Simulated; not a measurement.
# What HF and r²SCAN cost for CH4Ge2Si

CH4Ge2Si has 8 atoms, and is taken here as neutral and with spin multiplicity 1. A run at the r²SCAN-D4/def2-SVP level (116 basis functions) took 2.6 s, on 2 threads of an Intel Xeon Platinum 8259CL (Cascade Lake).

Neighbour distances include: Ge–Ge 2.92 Å, Ge–Si 2.42 Å, Ge–C 2.03 Å, Si–H 1.49 Å. No bond of normal length joins CH3Ge2Si and H, which come within 2.02 Å. Single points, computed with an electronic-structure code. Hardware for each run: 2 threads of an Intel Xeon Platinum 8259CL (Cascade Lake).
- r²SCAN-D4 (def2-SVP, 116 functions; no search from other starts): 2.6 s; energy −4483.21857 hartree, HOMO–LUMO gap 0.95 eV
- HF (STO-3G, 54 functions): 0.87 s; energy −4428.67004 hartree

No cost ratio is given, since the runs differ in settings.

The r²SCAN-D4/def2-SVP run was launched with `dft run input.yaml --threads 2 --pin off --max-ram 4350MiB --events-out events.jsonl --progress --plain --runs-dir runs`.

Times are wall-clock times, each measured once on a shared host, where other jobs can slow it. The times of the program are those of a development build of December 2026. Unless noted, its times include a search for a lower state from other starts. The results hold for the settings shown, and need not be converged.
